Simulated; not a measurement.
# Timings for TiTeSe: PBE, HSE06 and more

The system is a crystal of composition TiTeSe. A run at the HSE06 level (3 atoms, 6×6×4 k mesh) took 1.9 min, on one NVIDIA H100 GPU and 2 threads of an AMD EPYC 7R13 (Zen 3). Every run below took under five minutes.

Cell: 3 atoms, space group P3m1, edges of 3.685, 3.685 and 6.635 Å, angles of 90°, 90° and 120°, 26.01 Å³ per atom. Single points with forces and stress, computed with an electronic-structure code. Settings: no spin polarisation.
- PBE (plane waves to 420 eV with PAW; 6×6×4 mesh): 3.6 s on 1 thread of an Intel Xeon Platinum 8488C (Sapphire Rapids); no gap, pressure 0.4 GPa, largest force 0.188 eV/Å
- r²SCAN (plane waves to 500 eV with PAW; 8×8×4 mesh; also bands on a path and fields on a grid): 28 s on 2 threads of an AMD EPYC 7R43 (Zen 3); no gap, pressure −0.1 GPa, largest force 0.019 eV/Å
- HSE06 (plane waves to 420 eV with PAW; 6×6×4 mesh; also bands on a path): 1.9 min on one NVIDIA H100 GPU and 2 threads of an AMD EPYC 7R13 (Zen 3); no gap, pressure −1.1 GPa, largest force 0.213 eV/Å
- PBE0 (plane waves to 420 eV with PAW; 6×6×4 mesh): 53 s on one NVIDIA H100 GPU and 2 threads of an AMD EPYC 7R13 (Zen 3); no gap, pressure −1.2 GPa, largest force 0.227 eV/Å

No ratio to PBE is drawn for r²SCAN, HSE06 or PBE0, since the runs differ in hardware and settings.

The starting cell is the same as above. Relaxations of cell and atoms, computed with an electronic-structure code. Settings: an 8×8×4 k mesh; no spin polarisation. Each run used 2 threads of an Intel Xeon at 2.5 GHz (Skylake/Cascade Lake).
- LDA (plane waves to 420 eV with PAW): 1.7 min; relaxed volume 22.42 Å³/atom, no gap
- r²SCAN (plane waves to 500 eV with PAW): 76 s; relaxed volume 26.01 Å³/atom, no gap

No ratio is drawn from the two times, since the runs differ in settings.

The r²SCAN (relaxation) run was launched with `dft run input.yaml --threads 2 --pin off --max-ram 5632MiB --backend cpu --events-out ev --progress --plain --runs-dir out`.

Each time is the wall time of a single run on a host shared with other jobs, which makes it rough. Other jobs may have used the GPU too. The program was a development build of December 2026, and later builds may differ in speed. Results belong to these settings; their convergence is not shown here.
